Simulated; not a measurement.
# MnGa95N96: results and run times by method

The system is a supercell of composition MnGa95N96. A run at the HSE06 level (192 atoms, 1×1×1 shifted k mesh) finished in 12 min, on one NVIDIA GB300 GPU and 8 threads of an Arm Neoverse V2.

Cell: 192 atoms, edges of 12.731, 16.538 and 10.371 Å, angles of 90°, 11.37 Å³ per atom. Single points with forces, populations and analysis of states, run with an electronic-structure code. Settings: a 1×1×1 shifted k mesh; spin-polarised; symmetry off. Each run used one NVIDIA GB300 GPU and 8 threads of an Arm Neoverse V2.

| Method | Basis | Gap (eV) | Largest force (eV/Å) | Net moment (μB) | Wall time |
| --- | --- | --- | --- | --- | --- |
| r²SCAN | PAW, 500 eV | 0.56 | 0.344 | 4.00 | 40 s |
| HSE06 | PAW, 420 eV | 1.86 | 0.344 | 4.00 | 12 min |

No cost ratio is given, since the runs differ in settings.

The HSE06 run was launched with `dft run in.yaml --threads 8 --pin off --max-ram 118750MiB --runs-dir r --events-out ev --progress --plain --backend cuda --devices 0,`.

Each time is the wall time of a single run on a shared host, where other jobs can slow it. Other jobs may have used the GPU too. The times of the program are those of a development build of December 2026. With spin, its times can include a search for a lower state. Gaps lie between the cell's highest filled and lowest empty level on the k mesh. The results hold for the settings shown, and need not be converged.
